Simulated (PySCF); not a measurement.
C3H3NSSi at 5 levels of theory: results, times and hardware

C3H3NSSi (SMILES N#CC([SiH3])=C=S) has 9 atoms, and is taken here as neutral and with spin multiplicity 1. An NMR calculation at the B3LYP/pcSseg-2 level (272 basis functions) finished in 31 s in PySCF, on 1 thread of an Arm Neoverse V2. Every run below took under a minute.

Neighbour distances include: C–S 1.55 Å, Si–C 1.90 Å, C–N 1.16 Å, C–C 1.32 to 1.42 Å. NMR calculations, run with PySCF 2.14.0 (with in-house routines). Settings: pcSseg-2 (272 functions); density fitting. Each run used 1 thread of an Arm Neoverse V2.

Method  Mean C shielding (ppm)  Mean H shielding (ppm)  HOMO–LUMO gap (eV)  Wall time
KT3     58.9                    26.91                   2.49                41 s
PBE     49.5                    26.54                   2.43                45 s
B3LYP   44.6                    26.91                   3.93                31 s
B97-2   52.0                    26.89                   4.06                33 s
PBE0    50.0                    26.70                   4.33                41 s

At the same numerical settings on the same kind of machine, PBE0 took about 0.90 times as long as PBE. A ratio under one can come from fewer iterations or a quieter host.

Times are wall-clock times, each measured once on a host shared with other jobs, which makes it rough. Results belong to these settings; their convergence is not shown here.
